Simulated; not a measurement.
How long does CCSD(T) take for C2H6OSi?

C2H6OSi (SMILES C[SiH3].[C-]#[O+]) has 10 atoms, and is taken here as neutral and with spin multiplicity 1. A run at the CCSD(T)/def2-TZVPPD level (264 basis functions) finished in 66 s, on 4 threads of an Intel Xeon Platinum 8259CL (Cascade Lake).

Neighbour distances: Si–C 1.87 Å, C–O 1.12 Å, Si–H 1.49 Å, C–H 1.09 Å. No bond of normal length joins CO and CH6Si, which come within 2.94 Å. Single points, run with an electronic-structure code. Each one ran with 4 threads of an Intel Xeon Platinum 8259CL (Cascade Lake).

Method     Basis                        Energy (hartree)  Correlation energy (hartree)  Wall time  Notes
PBE-D4     def2-TZVPPD (264 functions)  −444.24879        –                             1.9 s
revPBE-D4  def2-TZVPPD (264 functions)  −444.50124        –                             1.9 s
B97M-V     def2-TZVPPD (264 functions)  −444.49846        –                             6.0 s
r²SCAN-D4  def2-TZVPPD (264 functions)  −444.47450        –                             3.0 s
HF         STO-3G (30 functions)        −437.72884        –                             0.15 s
B3LYP-D4   def2-TZVPPD (264 functions)  −444.63280        –                             2.6 s
HSE06-D4   def2-TZVPPD (264 functions)  −444.27236        –                             2.9 s
ωB97M-V    def2-TZVPPD (264 functions)  −444.50772        –                             6.5 s
B2PLYP     def2-TZVPPD (264 functions)  −444.35453        –                             5.5 s      8 frozen orbitals
MP2        def2-QZVPPD (466 functions)  −443.84322        −0.71997                      18 s       8 frozen orbitals
CCSD(T)    def2-TZVPPD (264 functions)  −443.85341        −0.74596                      66 s       8 frozen orbitals

On like hardware and at like settings, ωB97M-V/def2-TZVPPD took about 3.5 times as long as PBE-D4/def2-TZVPPD, B2PLYP/def2-TZVPPD about 3.0 times and CCSD(T)/def2-TZVPPD about 36 times. No ratio to PBE-D4/def2-TZVPPD is drawn for MP2/def2-QZVPPD, since the runs differ in settings.

The CCSD(T)/def2-TZVPPD run was launched with:
    dft run in.yaml --threads 4 --pin off --events-out ev --progress --plain --max-ram 9574MiB

Each time is the wall time of a single run on a shared host, where other jobs can slow it. The program was a development build of December 2026, and later builds may differ in speed. Unless noted, its times include a search for a lower state from other starts. Results belong to these settings; their convergence is not shown here.
